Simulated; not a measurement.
The cost of calculations on C36H26O12S8

C36H26O12S8 (SMILES Sc1sc(-c2sc(-c3sc(-c4sc(-c5sc(-c6sc(S)c7c6OCCO7)c6c5OCCO6)c5c4OCCO5)c4c3OCCO4)c3c2OCCO3)c2c1OCCO2) has 82 atoms, and is taken here as neutral and with spin multiplicity 1. A run at the MP2/def2-SVP level (946 basis functions) finished in 34 s, on one NVIDIA H100 GPU and 11 threads of an AMD EPYC 7R13 (Zen 3), building on an earlier run. Every run below took under a minute.

Neighbour distances include: C–S 1.75 to 1.76 Å, C–O 1.36 to 1.43 Å, C–C 1.39 to 1.52 Å, S–H 1.37 Å. Single points, run with an electronic-structure code. Settings: no search from other starts; started from an earlier run. Hardware for each run: one NVIDIA H100 GPU and 11 threads of an AMD EPYC 7R13 (Zen 3).

Method     Basis                       Energy (hartree)  Correlation energy (hartree)  HOMO–LUMO gap (eV)  Dipole (D)  Wall time  Notes
PBE-D4     def2-TZVP (1940 functions)  −5472.71025       –                             1.63                3.89        14 s       density fitting; also forces
r²SCAN-D4  def2-TZVP (1940 functions)  −5475.18683       –                             1.75                –           14 s       density fitting
PBE0-D4    def2-TZVP (1940 functions)  −5472.99362       –                             2.91                –           17 s       density fitting
MP2        def2-SVP (946 functions)    −5461.91222       −7.96731                      –                   –           34 s       88 frozen orbitals

No ratio to PBE-D4/def2-TZVP is drawn for r²SCAN-D4/def2-TZVP, PBE0-D4/def2-TZVP or MP2/def2-SVP, since the runs differ in settings.

The MP2/def2-SVP run was launched with:
    dft run in.yaml --threads 11 --pin off --events-out ev --progress --plain --max-ram 174080MiB --backend cuda --devices 0, --max-vram 75GiB

Each time is the wall time of a single run on a host shared with other jobs, which makes it rough. The times of the program are those of a development build of December 2026. Results belong to these settings; their convergence is not shown here.
